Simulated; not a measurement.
# C5H7FO2S at 3 levels of theory: results, times and hardware

C5H7FO2S (SMILES CC1C(=O)C(CF)S1=O) has 16 atoms, and is taken here as neutral and with spin multiplicity 1. A run at the CCSD(T)/def2-SVP level (165 basis functions) finished in 85 s, on 4 threads of an Arm Neoverse V1. Every run below took under five minutes.

Neighbour distances include: S–O 1.51 Å, C–S 1.91 to 1.92 Å, C–F 1.38 Å, C–O 1.20 Å. Single points, run with an electronic-structure code. Each run used 4 threads of an Arm Neoverse V1.

| Method | Basis | Energy (hartree) | Correlation energy (hartree) | Wall time | Notes |
| --- | --- | --- | --- | --- | --- |
| MP2 | def2-TZVPP (388 functions) | −841.94612 | −1.72112 | 16 s | 13 frozen orbitals |
| CCSD(T) | def2-SVP (165 functions) | −841.00662 | −1.47210 | 85 s | 13 frozen orbitals |

No ratio is drawn from the two times, since the runs differ in settings.

Another geometry was used too. Neighbour distances include: S–O 1.45 Å, C–S 1.88 to 1.89 Å, C–F 1.37 Å, C–O 1.20 Å. Single point, run with an electronic-structure code. Settings: def2-SVP (165 functions); no search from other starts. r²SCAN-D4 took 3.3 s on 4 threads of an Arm Neoverse V1. Result: energy −842.43365 hartree.

The CCSD(T)/def2-SVP run was launched with `dft run input.yaml --threads 4 --pin off --max-ram 7830MiB --events-out events.jsonl --progress --plain --runs-dir runs`.

Times are wall-clock times, each measured once on a host shared with other jobs, which makes it rough. The times of the program are those of a development build of December 2026. Unless noted, its times include a search for a lower state from other starts. The results hold for the settings shown, and need not be converged.
